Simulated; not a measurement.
Timings for CH8OSi2: PBE, CCSD(T) and more

CH8OSi2 (SMILES OC[SiH2][SiH3]) has 12 atoms, and is taken here as neutral and with spin multiplicity 1. A run at the CCSD(T)/def2-TZVPP level (258 basis functions) finished in 2.0 min, on 4 threads of an Arm Neoverse V1.

Neighbour distances include: Si–Si 2.34 Å, Si–C 1.90 Å, C–O 1.42 Å, Si–H 1.49 Å. Single points, run with an electronic-structure code. Each run used 4 threads of an Arm Neoverse V1.

Method     Basis                       Energy (hartree)  Correlation energy (hartree)  HOMO–LUMO gap (eV)  Dipole (D)  Wall time  Notes
PBE-D4     def2-TZVPP (258 functions)  −696.73321        –                             5.20                1.02        2.5 s      also forces
r²SCAN-D4  def2-TZVPP (258 functions)  −697.05402        –                             5.77                1.07        4.5 s      also forces
PBE0-D4    def2-TZVPP (258 functions)  −696.80059        –                             7.46                –           2.8 s
ωB97M-V    def2-TZVPP (258 functions)  −697.06355        –                             11.36               1.15        12 s       also forces
ωB97X-V    def2-TZVPP (258 functions)  −697.04387        –                             11.81               –           8.0 s
B2PLYP     def2-TZVPP (258 functions)  −696.83448        –                             –                   –           5.0 s      12 frozen orbitals
MP2        def2-QZVPP (494 functions)  −696.04614        −0.72200                      –                   –           22 s       12 frozen orbitals
CCSD(T)    def2-TZVPP (258 functions)  −696.05686        −0.75630                      –                   –           2.0 min    12 frozen orbitals

On like hardware and at like settings, r²SCAN-D4/def2-TZVPP took about 1.8 times as long as PBE-D4/def2-TZVPP, and ωB97M-V/def2-TZVPP about 4.6 times. No ratio to PBE-D4/def2-TZVPP is drawn for the other higher levels, since the runs differ in settings.

The CCSD(T)/def2-TZVPP run was launched with:
    dft run in.yaml --threads 4 --pin off --events-out ev --progress --plain --max-ram 10444MiB

Times are wall-clock times, each measured once on a shared host, where other jobs can slow it. The times of the program are those of a development build of December 2026. Unless noted, its times include a search for a lower state from other starts. Results belong to these settings; their convergence is not shown here.
